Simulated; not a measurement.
# How long does r²SCAN take for CH7MgNSn?

CH7MgNSn has 11 atoms, and is taken here as neutral and with spin multiplicity 1. A run at the r²SCAN-D4/def2-SVP level (107 basis functions) finished in 2.7 s, on 2 threads of an Arm Neoverse V1. Every run below took under ten seconds.

Neighbour distances include: Mg–Sn 2.74 Å, Sn–C 2.31 Å, C–N 1.46 Å, Sn–H 1.95 to 2.10 Å. Single points, computed with an electronic-structure code. Each run used 2 threads of an Arm Neoverse V1.
- r²SCAN-D4 (def2-SVP, 107 functions; no search from other starts; core potential): 2.7 s; energy −511.23908 hartree
- HF (STO-3G, 53 functions): 0.42 s; energy −6255.52507 hartree

No cost ratio is given, since the runs differ in settings.

The r²SCAN-D4/def2-SVP run was launched with `dft run input.yaml --threads 2 --pin off --max-ram 4350MiB --events-out events.jsonl --progress --plain --runs-dir runs`.

Each time is the wall time of a single run on a host shared with other jobs, which makes it rough. The program was a development build of December 2026, and later builds may differ in speed. Unless noted, its times include a search for a lower state from other starts. The results hold for the settings shown, and need not be converged.
